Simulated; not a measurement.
# HfBr2Cl2: results and run times by method

The system is a crystal of composition HfBr2Cl2. A run at the r²SCAN level (10 atoms, 4×4×4 k mesh) needed 1.9 min, on 1 thread of an Arm Neoverse V2. Every run below took under five minutes.

Cell: 10 atoms, space group P2/c, edges of 7.127, 8.806 and 6.329 Å, angles of 90°, 104.5° and 90°, 38.46 Å³ per atom. Single points, computed with an electronic-structure code. Settings: a 4×4×4 k mesh; no spin polarisation. Each one ran with 1 thread of an Arm Neoverse V2.

| Method | Basis | Gap (eV) | Pressure (GPa) | Largest force (eV/Å) | Wall time | Notes |
| --- | --- | --- | --- | --- | --- | --- |
| PBE | PAW, 420 eV | 3.46 | – | – | 83 s | started from an earlier run; also analysis of states |
| r²SCAN | PAW, 500 eV | 3.84 | −0.8 | 0.178 | 1.9 min | also forces and stress |

No ratio is drawn from the two times, since the runs differ in settings.

The r²SCAN run was launched with `dft run input.yaml --threads 1 --pin off --max-ram 2560MiB --backend cpu --events-out ev --progress --plain --runs-dir out`.

Times are wall-clock times, each measured once on a shared host, where other jobs can slow it. The program was a development build of December 2026, and later builds may differ in speed. Gaps are read on the k mesh, which can miss the band edges. Results belong to these settings; their convergence is not shown here.
